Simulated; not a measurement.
# The cost of calculations on CH2Co

CH2Co has 4 atoms, and is taken here as neutral and with spin multiplicity 2. A run at the CCSD/def2-SVP level (55 basis functions) took 9.0 s, on 1 thread of an Arm Neoverse V1. Every run below took under five minutes.

Neighbour distances: Co–C 1.83 Å, C–H 1.10 to 1.17 Å. The geometry need not be a minimum. Single points, run with an electronic-structure code. Each run used 1 thread of an Arm Neoverse V1.

| Method | Basis | Energy (hartree) | Correlation energy (hartree) | Dipole (D) | Wall time | Notes |
| --- | --- | --- | --- | --- | --- | --- |
| PBE | def2-SVP (55 functions) | −1421.45820 | – | – | 15 s | unrestricted |
| r²SCAN | def2-SVP (55 functions) | −1421.71030 | – | 1.84 | 76 s | unrestricted; also forces |
| HF | def2-SVP (55 functions) | −1420.11909 | – | – | 11 s | unrestricted |
| B3LYP | def2-SVP (55 functions) | −1421.78917 | – | – | 26 s | unrestricted |
| CAM-B3LYP | def2-SVP (55 functions) | −1421.79845 | – | – | 39 s | unrestricted |
| ωB97M-V | def2-SVP (55 functions) | −1421.63732 | – | 2.25 | 3.2 min | unrestricted; also forces |
| B2PLYP | def2-SVP (55 functions) | −1421.37099 | – | – | 45 s | 10 frozen orbitals; unrestricted |
| RPA@PBE | def2-SVP (55 functions) | −1420.59488 | −0.63345 | – | 25 s | 10 frozen orbitals; unrestricted |
| MRCISD+Q(7,5) | STO-3G (25 functions) | −1404.91894 | – | – | 9.0 s | frozen core; restricted open-shell |
| CCSD | def2-SVP (55 functions) | −1420.33451 | −0.38546 | – | 9.0 s | 10 frozen orbitals; restricted open-shell; no search from other starts |

No ratio to PBE/def2-SVP is drawn for the higher levels, because of different settings or searches for a lower state. ⟨S²⟩ of the unrestricted determinant reaches 2.66, against 0.75 for a pure spin state.

The CCSD/def2-SVP run was launched with `dft run in.yaml --threads 1 --pin off --events-out ev --progress --plain --max-ram 2393MiB`.

Times are wall-clock times, each measured once on a shared host, where other jobs can slow it. The times of the program are those of a development build of December 2026. Unless noted, its times include a search for a lower state from other starts. The results hold for the settings shown, and need not be converged.
